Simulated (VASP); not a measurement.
# Timings for MoCl3: PBEsol and r²SCAN

The system is a periodic cell of composition MoCl3. A run at the r²SCAN level (4 atoms, 1×1×1 k mesh) took 32 min in VASP, with 1 MPI rank on an Intel Xeon.

Starting cell: 4 atoms, edges of 15.000, 15.500 and 16.000 Å, angles of 90°. Relaxation of the atoms, computed with VASP 6.6.1. Further output: populations. Settings: plane waves to 450 eV with PAW (Cl, Mo_sv); a 1×1×1 k mesh; spin-polarised; symmetry off. PBEsol took 2.6 h with 1 MPI rank on an AMD EPYC (Zen 5). Result: gap 1.36 eV, net moment 3.00 μB.

Cell: 4 atoms, edges of 15.000, 15.500 and 16.000 Å, angles of 90°. Its atoms' positions may differ from those above. Single point with forces, stress, populations and fields on a grid, run with VASP 6.6.1. Settings: plane waves to 440 eV with PAW (Cl, Mo_sv); a 1×1×1 k mesh; spin-polarised; symmetry off. r²SCAN took 32 min with 1 MPI rank on an Intel Xeon. Result: gap 1.80 eV, largest force 0.015 eV/Å, net moment 3.00 μB.

The time of r²SCAN includes a first step with PBE, which took 11 min.

Each step of the r²SCAN run was launched with `mpirun -np 1 vasp_gam > vasp.out`.

Times are wall-clock times, each measured once on a shared host, where other jobs can slow it. Gaps lie between the cell's highest filled and lowest empty level on the k mesh. Results belong to these settings; their convergence is not shown here.
